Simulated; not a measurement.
# The cost of calculations on LiHg2Cd

The system is a crystal of composition LiHg2Cd. A relaxation of cell and atoms at the r²SCAN level (4 atoms, 12×12×12 k mesh) finished in 77 s, on 1 thread of an Arm Neoverse V1. Every run below took under five minutes.

Starting cell: 4 atoms, space group Fm-3m, edges of 4.884 Å, angles of 60°, 20.59 Å³ per atom. Relaxations of cell and atoms, run with an electronic-structure code. Settings: a 12×12×12 k mesh; no spin polarisation.

| Method | Basis | Relaxed volume (Å³/atom) | Gap (eV) | Wall time | Hardware |
| --- | --- | --- | --- | --- | --- |
| PBE | PAW, 420 eV | 21.46 | none | 43 s | 1 thread, Arm Neoverse V2 |
| r²SCAN | PAW, 500 eV | 20.47 | none | 77 s | 1 thread, Arm Neoverse V1 |

No ratio is drawn from the two times, since the runs differ in hardware and settings.

The r²SCAN run was launched with `dft run input.yaml --threads 1 --pin off --max-ram 2560MiB --backend cpu --events-out ev --progress --plain --runs-dir out`.

Each time is the wall time of a single run on a host shared with other jobs, which makes it rough. The program was a development build of December 2026, and later builds may differ in speed. The results hold for the settings shown, and need not be converged.
